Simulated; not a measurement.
# Timings for C3H11BKN: HF and r²SCAN

C3H11BKN has 17 atoms, and is taken here as neutral and with spin multiplicity 1. A run at the r²SCAN-D4/def2-SVP level (149 basis functions) took 3.6 s, on 2 threads of an Intel Xeon Platinum 8488C (Sapphire Rapids). Every run below took under ten seconds.

Neighbour distances include: K–N 2.55 Å, K–B 2.49 Å, C–N 1.45 Å, C–C 1.52 Å. Single points, computed with an electronic-structure code. Hardware for each run: 2 threads of an Intel Xeon Platinum 8488C (Sapphire Rapids).
- r²SCAN-D4 (def2-SVP, 149 functions; no search from other starts): 3.6 s; energy −800.10352 hartree
- HF (STO-3G, 49 functions): 0.46 s; energy −789.85666 hartree

No ratio is drawn from the two times, since the runs differ in settings.

The r²SCAN-D4/def2-SVP run was launched with `dft run input.yaml --threads 2 --pin off --max-ram 4350MiB --events-out events.jsonl --progress --plain --runs-dir runs`.

Times are wall-clock times, each measured once on a host shared with other jobs, which makes it rough. The times of the program are those of a development build of December 2026. Unless noted, its times include a search for a lower state from other starts. The results hold for the settings shown, and need not be converged.
